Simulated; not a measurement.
The cost of calculations on CH5AlF2S

CH5AlF2S has 10 atoms, and is taken here as neutral and with spin multiplicity 1. A run at the CCSD(T)/def2-TZVPP level (247 basis functions) took 2.3 min, on 4 threads of an Arm Neoverse V2. Every run below took under five minutes.

Neighbour distances include: Al–S 2.35 Å, Al–F 1.65 Å, Al–C 2.05 Å, S–H 1.35 to 1.60 Å. The geometry comes from a search for a transition state. Single points, computed with an electronic-structure code. Hardware for each run: 4 threads of an Arm Neoverse V2.

Method     Basis                       Energy (hartree)  Correlation energy (hartree)  HOMO–LUMO gap (eV)  Wall time  Notes
BLYP-D4    def2-TZVPP (247 functions)  −881.67803        –                             –                   1.9 s
PBE-D4     def2-TZVPP (247 functions)  −881.15423        –                             –                   1.9 s
B97M-V     def2-TZVPP (247 functions)  −881.47225        –                             –                   8.5 s
r²SCAN-D4  def2-TZVPP (247 functions)  −881.55147        –                             –                   4.0 s
HF         STO-3G (38 functions)       −868.59099        –                             –                   0.10 s
B3LYP-D4   def2-TZVPP (247 functions)  −881.75986        –                             –                   2.9 s
PBE0-D4    def2-TZVPP (247 functions)  −881.21333        –                             7.71                3.5 s
ωB97M-V    def2-TZVPP (247 functions)  −881.58409        –                             –                   8.5 s
PBE-QIDH   def2-TZVPP (247 functions)  −881.00808        –                             –                   6.0 s      13 frozen orbitals
MP2        def2-QZVPP (461 functions)  −880.45487        −1.06061                      –                   28 s       13 frozen orbitals
RPA@PBE    def2-TZVPP (247 functions)  −880.84605        −1.54613                      –                   6.0 s      13 frozen orbitals
CCSD(T)    def2-TZVPP (247 functions)  −880.40774        −1.04450                      –                   2.3 min    13 frozen orbitals

At the same numerical settings on the same kind of machine, PBE-QIDH/def2-TZVPP took about 3.1 times as long as PBE-D4/def2-TZVPP, RPA@PBE/def2-TZVPP about 3.1 times and CCSD(T)/def2-TZVPP about 70 times. No ratio to PBE-D4/def2-TZVPP is drawn for MP2/def2-QZVPP, since the runs differ in settings.

The CCSD(T)/def2-TZVPP run was launched with:
    dft run in.yaml --threads 4 --pin off --events-out ev --progress --plain --max-ram 9574MiB

Times are wall-clock times, each measured once on a host shared with other jobs, which makes it rough. The times of the program are those of a development build of December 2026. Unless noted, its times include a search for a lower state from other starts. The results hold for the settings shown, and need not be converged.
